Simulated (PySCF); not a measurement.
# What mPW1PW91 and PBE0 cost for C2H11GeNSi

C2H11GeNSi (SMILES CN[SiH](C)[GeH3]) has 16 atoms, and is taken here as neutral and with spin multiplicity 1. An NMR calculation at the PBE0/pcSseg-1 level (171 basis functions) took 19 s in PySCF, on 1 thread of an Intel Xeon 6975P-C (Granite Rapids). Every run below took under a minute.

Neighbour distances include: Ge–Si 2.34 Å, Si–N 1.72 Å, Si–C 1.89 Å, C–N 1.44 Å. TDDFT calculation with polarisability, run with PySCF 2.14.0 (with in-house routines). Settings: def2-SVP (147 functions); density fitting. mPW1PW91 (6 singlets and 2 triplets) took 15 s on 1 thread of an Intel Xeon 6975P-C (Granite Rapids). Result: lowest singlet excitation 5.75 eV, HOMO–LUMO gap 7.10 eV.

The geometry is the same as above. NMR calculation with field gradients, run with PySCF 2.14.0 (with in-house routines). Settings: pcSseg-1 (171 functions); density fitting. PBE0 took 19 s on 1 thread of an Intel Xeon 6975P-C (Granite Rapids). Result: mean C shielding 170.3 ppm, mean H shielding 29.55 ppm, HOMO–LUMO gap 7.00 eV.

Times are wall-clock times, each measured once on a shared host, where other jobs can slow it. The results hold for the settings shown, and need not be converged.
